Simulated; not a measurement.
Au3Sb: results and run times by method

The system is a crystal of composition Au3Sb. A run at the PBE0 level (4 atoms, 6×6×6 k mesh) took 73 s, on 2 threads of an Arm Neoverse V2.

Cell: 4 atoms, space group Pm-3m, edges of 4.315 Å, angles of 90°, 20.08 Å³ per atom. Single points with forces and stress, computed with an electronic-structure code. Settings: no spin polarisation.

Method     Basis        k mesh    Gap (eV)  Pressure (GPa)  Wall time  Hardware                         Notes
PBE        PAW, 420 eV  6×6×6     none      −0.5            1.6 s      4 threads, Arm Neoverse N1
revPBE-D4  PAW, 420 eV  6×6×6     none      −6.0            1.9 s      4 threads, Arm Neoverse N1
r²SCAN     PAW, 500 eV  6×6×6     none      −3.1            4.1 s      4 threads, Arm Neoverse N1
r²SCAN     PAW, 500 eV  10×10×10  none      −3.4            2.5 min    1 thread, AMD EPYC 7R13 (Zen 3)  also analysis of states

No ratio to PBE is drawn for r²SCAN (6×6×6 mesh) or r²SCAN (10×10×10 mesh), since the runs differ in hardware or settings.

Another cell: 4 atoms, space group Pm-3m, edges of 4.304 Å, angles of 90°, 19.94 Å³ per atom. Single point with forces, stress, DOS and populations, computed with an electronic-structure code. Settings: plane waves to 420 eV with PAW; a 6×6×6 k mesh; no spin polarisation. PBE0 took 73 s on 2 threads of an Arm Neoverse V2. Result: no gap, pressure −2.4 GPa.

The PBE0 run was launched with:
    dft run input.yaml --threads 2 --pin off --max-ram 5120MiB --backend cpu --events-out ev --progress --plain --runs-dir out

Each time is the wall time of a single run on a host shared with other jobs, which makes it rough. The times of the program are those of a development build of December 2026. The results hold for the settings shown, and need not be converged.
